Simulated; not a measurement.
# How long does CCSD(T) take for CH4NSn?

CH4NSn (SMILES [NH-][CH]=[SnH2]) has 7 atoms, and is taken here with a charge of −1 and with spin multiplicity 1. A run at the CCSD(T)/def2-SVPD level (104 basis functions) finished in 10 s, on 2 threads of an Arm Neoverse V2.

Neighbour distances include: Sn–C 2.25 Å, C–N 1.28 Å, Sn–H 1.80 Å, N–H 1.03 Å. Single points, computed with an electronic-structure code. Settings: core potential. Hardware for each run: 2 threads of an Arm Neoverse V2.
- MP2 (def2-TZVPPD, 198 functions; 6 frozen orbitals): 3.9 s; energy −308.71643 hartree, correlation energy −0.71496 hartree
- CCSD(T) (def2-SVPD, 104 functions; 6 frozen orbitals): 10 s; energy −308.38901 hartree, correlation energy −0.50247 hartree

No ratio is drawn from the two times, since the runs differ in settings.

Another geometry was used too. Neighbour distances include: Sn–C 2.26 Å, C–N 1.27 Å, Sn–H 1.85 to 1.86 Å, N–H 1.02 Å. Single point, run with an electronic-structure code. Settings: def2-SVPD (104 functions); no search from other starts; core potential. r²SCAN-D4 took 1.7 s on 2 threads of an Arm Neoverse V2. Result: energy −309.50487 hartree, HOMO–LUMO gap 3.42 eV.

The CCSD(T)/def2-SVPD run was launched with `dft run input.yaml --threads 2 --pin off --max-ram 4350MiB --events-out events.jsonl --progress --plain --runs-dir runs`.

Each time is the wall time of a single run on a host shared with other jobs, which makes it rough. The times of the program are those of a development build of December 2026. Unless noted, its times include a search for a lower state from other starts. Results belong to these settings; their convergence is not shown here.
